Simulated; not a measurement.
# Timings for B7NH8: PBE, CCSD(T) and more

B7NH8 has 16 atoms, and is taken here with a charge of −2 and with spin multiplicity 1. A run at the CCSD(T)/def2-SVPD level (224 basis functions) finished in 4.1 min, on 4 threads of an Intel Xeon at 2.7 GHz, building on an earlier run. Every run below took under five minutes.

Neighbour distances: B–N 1.51 Å, B–B 1.65 to 1.86 Å, N–H 1.02 Å, B–H 1.22 to 1.23 Å. Single points, run with an electronic-structure code. Settings: no search from other starts. Hardware for each run: 4 threads of an Intel Xeon at 2.7 GHz.

| Method | Basis | Energy (hartree) | Correlation energy (hartree) | HOMO–LUMO gap (eV) | Wall time | Notes |
| --- | --- | --- | --- | --- | --- | --- |
| PBE-D4 | def2-TZVPD (368 functions) | −233.29481 | – | 1.97 | 8.0 s | started from an earlier run |
| r²SCAN-D4 | def2-TZVPD (368 functions) | −233.49129 | – | 2.59 | 12 s | started from an earlier run |
| HF | STO-3G (48 functions) | −228.71570 | – | 18.39 | 0.25 s |  |
| HSE06-D4 | def2-TZVPD (368 functions) | −233.32503 | – | 2.75 | 10 s | started from an earlier run |
| LC-ωPBE | def2-TZVPD (368 functions) | −233.46039 | – | 6.80 | 8.5 s | started from an earlier run |
| PBE0-D4 | def2-TZVPD (368 functions) | −233.34401 | – | 3.41 | 12 s | started from an earlier run |
| MP2 | def2-TZVPD (368 functions) | −232.91928 | −1.04427 | – | 19 s | 8 frozen orbitals; started from an earlier run |
| RPA@PBE | def2-TZVPD (368 functions) | −233.51333 | −1.69589 | – | 22 s | 8 frozen orbitals; started from an earlier run |
| CCSD(T) | def2-SVPD (224 functions) | −232.65375 | −1.00828 | – | 4.1 min | 8 frozen orbitals; started from an earlier run |

No ratio to PBE-D4/def2-TZVPD is drawn for the higher levels, because of different settings or a start from an earlier run. The highest filled level lies above zero in at least one run, where the extra charge is then held only by the finite basis.

The CCSD(T)/def2-SVPD run was launched with `dft run in.yaml --threads 4 --pin off --events-out ev --progress --plain --max-ram 4787MiB`.

Each time is the wall time of a single run on a host shared with other jobs, which makes it rough. The times of the program are those of a development build of December 2026. The results hold for the settings shown, and need not be converged.
